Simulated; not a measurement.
The cost of calculations on Ca2Ga2SiO7

The system is a periodic cell of composition Ca2Ga2SiO7. A run at the r²SCAN level (24 atoms, 5×3×3 k mesh) took 2.4 min, on 1 thread of an AMD EPYC 7R13 (Zen 3).

Cell: 24 atoms, space group P2_1, edges of 5.169, 7.894 and 7.919 Å, angles of 90°, 90.1° and 90°, 13.46 Å³ per atom. Single points with forces, stress, populations, fields on a grid and field gradients, run with an electronic-structure code. Settings: a 5×3×3 k mesh; no spin polarisation. Each run used 1 thread of an AMD EPYC 7R13 (Zen 3).

Method  Basis        Gap (eV)  Pressure (GPa)  Largest force (eV/Å)  Wall time
PBE     PAW, 420 eV  3.57      0.0             0.191                 1.7 min
r²SCAN  PAW, 500 eV  4.12      −4.8            0.478                 2.4 min

No cost ratio is given, since the runs differ in settings.

The r²SCAN run was launched with:
    dft run input.yaml --threads 1 --pin off --max-ram 2560MiB --backend cpu --events-out ev --progress --plain --runs-dir out

Times are wall-clock times, each measured once on a shared host, where other jobs can slow it. The program was a development build of December 2026, and later builds may differ in speed. Gaps are read on the k mesh, which can miss the band edges. Results belong to these settings; their convergence is not shown here.
